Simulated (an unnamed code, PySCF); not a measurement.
# WOCl4 at 14 levels of theory: results, times and hardware

WOCl4 has 6 atoms, and is taken here with a charge of −1 and with spin multiplicity 2. A run at the CCSD(T)/def2-SVP level (118 basis functions) took 24 s in the unnamed code, on 8 threads of an Arm Neoverse V2.

Neighbour distances: W–Cl 2.37 Å, W–O 1.68 Å. Single points, computed with the unnamed code. Settings: def2-SVP (118 functions); unrestricted; core potential. Hardware for each run: 8 threads of an Arm Neoverse V2.

| Method | Energy (hartree) | Correlation energy (hartree) | Wall time | Notes |
| --- | --- | --- | --- | --- |
| PBE | −1982.06378 | – | 1.8 s |  |
| SVWN5 | −1976.30065 | – | 0.92 s |  |
| r²SCAN | −1982.74809 | – | 3.3 s |  |
| HF | −1978.93185 | – | 1.2 s |  |
| B3LYP | −1982.91456 | – | 1.8 s |  |
| PBE0-D4 | −1982.16106 | – | 1.9 s |  |
| ωB97M-V | −1982.65118 | – | 7.5 s |  |
| B2PLYP | −1982.03103 | – | 2.6 s | 21 frozen orbitals |
| MP2 | −1979.99397 | −1.06212 | 1.8 s | 21 frozen orbitals |
| RPA@PBE | −1980.41572 | −1.56728 | 3.6 s | 21 frozen orbitals |
| CCSD(T) | −1980.03565 | −1.10380 | 24 s | 21 frozen orbitals |

No ratio to PBE is drawn for the higher levels, because of different settings or searches for a lower state. MP2 gives 96 % of the correlation energy of CCSD(T).

Another geometry was used too. Neighbour distances: W–Cl 2.39 Å, W–O 1.69 Å. Single points with forces, computed with PySCF 2.14.0. Settings: W def2-SVP with ECP60, O def2-SVP, Cl def2-SVP (118 functions); unrestricted; density fitting; started from an earlier run. Each run used 4 threads of an Intel Xeon at 2.5 GHz (Skylake/Cascade Lake).

| Method | Energy (hartree) |
| --- | --- |
| BP86 | −1983.14434 |
| TPSS | −1982.95920 |
| CAM-B3LYP | −1982.81204 |

No ratio to BP86 is drawn for TPSS or CAM-B3LYP, because of a start from an earlier run.

The CCSD(T)/def2-SVP run was launched with `dft run job.yaml --threads 8 --pin off --max-ram 17400MiB --events-out events.jsonl --progress --plain --runs-dir runs`.

Each time is the wall time of a single run on a shared host, where other jobs can slow it. The times of the unnamed code are those of a development build of December 2026. Unless noted, its times include a search for a lower state from other starts. The results hold for the settings shown, and need not be converged.
